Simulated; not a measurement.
# The cost of calculations on C3H6O

C3H6O (SMILES C=C(C)O) has 10 atoms, and is taken here as neutral and with spin multiplicity 3, which need not be its ground state. A run at the PBE0/def2-TZVPD level (205 basis functions) needed 8.1 s, on 2 threads of an Arm Neoverse V2.

Neighbour distances: C–O 1.36 Å, C–C 1.34 to 1.50 Å, O–H 0.97 Å, C–H 1.09 to 1.10 Å. Single point, computed with an electronic-structure code. Settings: def2-TZVPD (205 functions); unrestricted. PBE0 took 8.1 s on 2 threads of an Arm Neoverse V2. Result: energy −192.83155 hartree.

Another geometry was used too. Neighbour distances: C–O 1.36 Å, C–C 1.33 to 1.50 Å, O–H 0.96 Å, C–H 1.07 to 1.09 Å. Single point, computed with an electronic-structure code. Settings: def2-SVP (86 functions); unrestricted; no search from other starts. r²SCAN-D4 took 2.5 s on 2 threads of an Arm Neoverse V2. Result: energy −192.71624 hartree.

The PBE0/def2-TZVPD run was launched with `dft run input.yaml --threads 2 --pin off --max-ram 5220MiB --events-out events.jsonl --progress --plain --runs-dir runs`.

Each time is the wall time of a single run on a host shared with other jobs, which makes it rough. The program was a development build of December 2026, and later builds may differ in speed. Unless noted, its times include a search for a lower state from other starts. The results hold for the settings shown, and need not be converged.
